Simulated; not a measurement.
# LaHf7O16: results and run times by method

The system is a supercell of composition LaHf7O16. A run at the HSE06 level (24 atoms, 1×1×1 shifted k mesh) finished in 44 s, on one NVIDIA H100 GPU and 2 threads of an AMD EPYC 7R13 (Zen 3), building on an earlier run.

Cell: 24 atoms, edges of 7.471, 6.784 and 7.336 Å, angles of 63.8°, 65.7° and 61.7°, 11.83 Å³ per atom. Single points with forces, run with an electronic-structure code. Settings: a 1×1×1 shifted k mesh; spin-polarised; total moment held. Each one ran with one NVIDIA H100 GPU and 2 threads of an AMD EPYC 7R13 (Zen 3).
- PBE (plane waves to 550 eV with PAW (an earlier set)): 8.8 s; gap 0.15 eV, largest force 0.021 eV/Å, net moment 1.00 μB
- r²SCAN (plane waves to 500 eV with PAW (an earlier set)): 16 s; gap 0.18 eV, largest force 0.279 eV/Å, net moment 1.00 μB
- HSE06 (plane waves to 420 eV with PAW (an earlier set); started from an earlier run; also populations, field gradients and analysis of states): 44 s; gap 0.81 eV, largest force 0.733 eV/Å, net moment 1.00 μB

No ratio to PBE is drawn for r²SCAN or HSE06, since the runs differ in settings. At one k point in this cell, the results of HSE06 may be off.

Each time is the wall time of a single run on a host shared with other jobs, which makes it rough. Other jobs may have used the GPU too. The program was a development build of December 2026, and later builds may differ in speed. With spin, its times can include a search for a lower state. Gaps lie between the cell's highest filled and lowest empty level on the k mesh. The 1×1×1 mesh is coarse, and a denser one would cost more. Results belong to these settings; their convergence is not shown here.
